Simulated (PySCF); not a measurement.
# SiP3H5 at 7 levels of theory: results, times and hardware

SiP3H5 (SMILES [SiH3]p1[pH][pH]1) has 9 atoms, and is taken here as neutral and with spin multiplicity 1. A run at the B2PLYP/cc-pVTZ level (206 basis functions) took 9.1 min in PySCF, on 1 thread of an Intel Xeon at 2.5 GHz (Skylake/Cascade Lake).

Neighbour distances: P–P 2.18 to 2.19 Å, Si–P 2.26 Å, P–H 1.40 Å, Si–H 1.46 to 1.47 Å. Single points, run with PySCF 2.14.0. Hardware for each run: 1 thread of an Intel Xeon at 2.5 GHz (Skylake/Cascade Lake).

| Method | Basis | Energy (hartree) | HOMO–LUMO gap (eV) | Dipole (D) | Wall time | Notes |
| --- | --- | --- | --- | --- | --- | --- |
| BLYP | def2-SVP (97 functions) | −1316.10919 | 4.46 | 1.98 | 71 s | also forces |
| PBE | 6-31G** (97 functions) | −1315.84478 | 4.33 | 2.56 | 95 s | also forces |
| TPSS | cc-pVTZ (206 functions) | −1316.72267 | 4.55 | 1.82 | 14 min | also forces |
| HF | def2-SVP (97 functions) | −1313.63516 | 12.03 | 2.57 | 19 s | also forces |
| B3LYP | 6-31G* (86 functions) | −1316.55017 | 5.82 | 2.51 | 86 s | Cartesian functions; also forces |
| PBE0 | def2-SVP (97 functions) | −1315.63298 | 6.32 | 2.41 | 59 s | also forces |
| B2PLYP | cc-pVTZ (206 functions) | −1316.11830 | – | – | 9.1 min | 20 frozen orbitals |

At the same numerical settings on the same kind of machine, PBE0/def2-SVP took about 0.83 times as long as BLYP/def2-SVP. A ratio under one can come from fewer iterations or a quieter host. No ratio to BLYP/def2-SVP is drawn for TPSS/cc-pVTZ, B3LYP/6-31G* or B2PLYP/cc-pVTZ, since the runs differ in settings.

The B2PLYP/cc-pVTZ run was launched with `OMP_NUM_THREADS=1 python input.py`.

Times are wall-clock times, each measured once on a shared host, where other jobs can slow it. The results hold for the settings shown, and need not be converged.
